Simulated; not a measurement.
# How long does r²SCAN take for LiAl2H6O6Cl?

The system is a periodic cell of composition LiAl2H6O6Cl. A run at the r²SCAN level (32 atoms, 6×6×2 k mesh) needed 65 s, on 1 thread of an Arm Neoverse V2.

Cell: 32 atoms, space group P6_3/mcm, edges of 5.160, 5.160 and 14.285 Å, angles of 90°, 90° and 120°, 10.29 Å³ per atom. Single points with forces, stress, populations and field gradients, computed with an electronic-structure code. Settings: a 6×6×2 k mesh; no spin polarisation. Each one ran with 1 thread of an Arm Neoverse V2.
- PBE (plane waves to 420 eV with PAW): 32 s; gap 5.16 eV, pressure 0.6 GPa, largest force 0.308 eV/Å
- r²SCAN (plane waves to 500 eV with PAW): 65 s; gap 5.68 eV, pressure −2.9 GPa, largest force 0.574 eV/Å

No cost ratio is given, since the runs differ in settings.

The r²SCAN run was launched with `dft run input.yaml --threads 1 --pin off --max-ram 2560MiB --backend cpu --events-out ev --progress --plain --runs-dir out`.

Each time is the wall time of a single run on a shared host, where other jobs can slow it. The program was a development build of December 2026, and later builds may differ in speed. Gaps are read on the k mesh, which can miss the band edges. The results hold for the settings shown, and need not be converged.
